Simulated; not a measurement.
# GaNH3O: results and run times by method

GaNH3O (SMILES [NH2][Ga+][OH]) has 6 atoms, and is taken here with a charge of +1 and with spin multiplicity 3, which need not be its ground state. A run at the PBE0/def2-TZVPD level (158 basis functions) needed 18 s, on 1 thread of an Intel Xeon Platinum 8259CL (Cascade Lake).

Neighbour distances: Ga–O 1.71 Å, Ga–N 1.75 Å, O–H 0.97 Å, N–H 1.02 Å. Single point, computed with an electronic-structure code. Settings: def2-TZVPD (158 functions); unrestricted. PBE0 took 18 s on 1 thread of an Intel Xeon Platinum 8259CL (Cascade Lake). Result: energy −2055.89653 hartree.

Another geometry was used too. Neighbour distances: Ga–O 1.70 Å, Ga–N 1.85 Å, O–H 0.97 Å, N–H 1.03 Å. Single point, run with an electronic-structure code. Settings: def2-SVP (75 functions); unrestricted; no search from other starts. r²SCAN-D4 took 3.3 s on 1 thread of an Intel Xeon Platinum 8259CL (Cascade Lake). Result: energy −2055.82340 hartree.

The PBE0/def2-TZVPD run was launched with `dft run input.yaml --threads 1 --pin off --max-ram 2610MiB --events-out events.jsonl --progress --plain --runs-dir runs`.

Times are wall-clock times, each measured once on a host shared with other jobs, which makes it rough. The program was a development build of December 2026, and later builds may differ in speed. Unless noted, its times include a search for a lower state from other starts. The results hold for the settings shown, and need not be converged.
